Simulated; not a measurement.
# Timings for K2BaSnTe4: PBE, HSE06 and more

The system is a crystal of composition K2BaSnTe4. A run at the HSE06 level (8 atoms, 4×4×4 k mesh) took 5.5 min, on 4 threads of an Arm Neoverse V2. Every run below took under ten minutes.

Cell: 8 atoms, space group I-42m, edges of 7.348 Å, angles of 109.1°, 109.1° and 110.2°, 38.17 Å³ per atom. Single points with forces, stress and bands on a path, computed with an electronic-structure code. Settings: a 4×4×4 k mesh; no spin polarisation. Each run used 4 threads of an Arm Neoverse V2.

| Method | Basis | Gap (eV) | Pressure (GPa) | Largest force (eV/Å) | Wall time | Notes |
| --- | --- | --- | --- | --- | --- | --- |
| PBE | PAW, 420 eV | 0.92 | 0.6 | 0.167 | 24 s | also fields on a grid |
| r²SCAN | PAW, 500 eV | 1.21 | 0.0 | 0.002 | 18 s | also fields on a grid |
| HSE06 | PAW, 420 eV | 1.64 | −0.1 | 0.115 | 5.5 min |  |
| PBE0 | PAW, 420 eV | 2.30 | −0.2 | 0.130 | 5.0 min |  |

No ratio to PBE is drawn for r²SCAN, HSE06 or PBE0, since the runs differ in settings. From PBE to HSE06 the gap goes from 0.92 to 1.64 eV.

Starting cell: 8 atoms, space group I-42m, edges of 7.397 Å, angles of 108.9°, 108.9° and 110.6°, 38.93 Å³ per atom. Relaxation of cell and atoms, run with an electronic-structure code. Settings: plane waves to 500 eV with PAW; a 4×4×4 k mesh; no spin polarisation. r²SCAN took 48 s on 4 threads of an Arm Neoverse V2. Result: relaxed volume 38.17 Å³/atom, gap 1.21 eV.

The HSE06 run was launched with `dft run input.yaml --threads 4 --pin off --max-ram 5529MiB --backend cpu --events-out ev --progress --plain --runs-dir out`.

Each time is the wall time of a single run on a host shared with other jobs, which makes it rough. The program was a development build of December 2026, and later builds may differ in speed. Gaps are read on the k mesh, which can miss the band edges. Results belong to these settings; their convergence is not shown here.
